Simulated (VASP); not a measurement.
# Timings for Cu2H: PBE and r²SCAN

The system is a crystal of composition Cu2H. A relaxation of cell and atoms at the r²SCAN level (6 atoms, 5×5×5 k mesh) finished in 5.9 min in VASP, with 1 MPI rank on an Intel Xeon. Every run below took under ten minutes.

Starting cell: 6 atoms, space group Fd-3m, edges of 4.639 Å, angles of 60°, 11.76 Å³ per atom. Relaxation of cell and atoms, run with VASP 6.6.1. Settings: plane waves to 660 eV with PAW (Cu, H); a 5×5×5 k mesh; no spin polarisation. r²SCAN took 5.9 min with 1 MPI rank on an Intel Xeon. Result: relaxed volume 12.16 Å³/atom, no gap.

The time of r²SCAN includes a first relaxation with PBE, which took 65 s.

Another cell: 6 atoms, space group Fd-3m, edges of 4.748 Å, angles of 60°, 12.62 Å³ per atom. Single point with populations and fields on a grid, computed with VASP 6.6.1. Settings: plane waves to 600 eV with PAW (Cu, H); a 5×5×5 k mesh; noncollinear spin. PBE+SOC took 2.8 min with 1 MPI rank on an Intel Xeon. Result: pressure 0.5 GPa.

Each step of the r²SCAN run was launched with `mpirun -np 1 vasp_std > vasp.out`.

Times are wall-clock times, each measured once on a shared host, where other jobs can slow it. Results belong to these settings; their convergence is not shown here.
